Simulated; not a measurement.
# The cost of calculations on C2H4ILi

C2H4ILi has 8 atoms, and is taken here as neutral and with spin multiplicity 1. A run at the CCSD(T)/def2-TZVP level (150 basis functions) took 37 s, on 2 threads of an Arm Neoverse V2. Every run below took under a minute.

Neighbour distances include: C–I 2.38 Å, Li–I 2.59 Å, C–C 1.51 Å, Li–C 1.97 Å. Single points, run with an electronic-structure code. Settings: core potential. Hardware for each run: 2 threads of an Arm Neoverse V2.
- PBE0 (def2-TZVPD, 186 functions; also forces): 4.5 s; energy −383.75993 hartree, HOMO–LUMO gap 4.61 eV, dipole 4.47 D
- CCSD(T) (def2-TZVP, 150 functions; 6 frozen orbitals): 37 s; energy −383.08985 hartree, correlation energy −0.90228 hartree

No cost ratio is given, since the runs differ in settings.

Another geometry was used too. Neighbour distances include: C–I 2.32 Å, Li–I 2.77 Å, C–C 1.51 Å, Li–C 1.96 Å. Single point, computed with an electronic-structure code. Settings: def2-SVP (83 functions); no search from other starts; core potential. r²SCAN-D4 took 1.4 s on 2 threads of an Arm Neoverse V2. Result: energy −383.82323 hartree.

The CCSD(T)/def2-TZVP run was launched with `dft run input.yaml --threads 2 --pin off --max-ram 4350MiB --events-out events.jsonl --progress --plain --runs-dir runs`.

Each time is the wall time of a single run on a host shared with other jobs, which makes it rough. The times of the program are those of a development build of December 2026. Unless noted, its times include a search for a lower state from other starts. The results hold for the settings shown, and need not be converged.
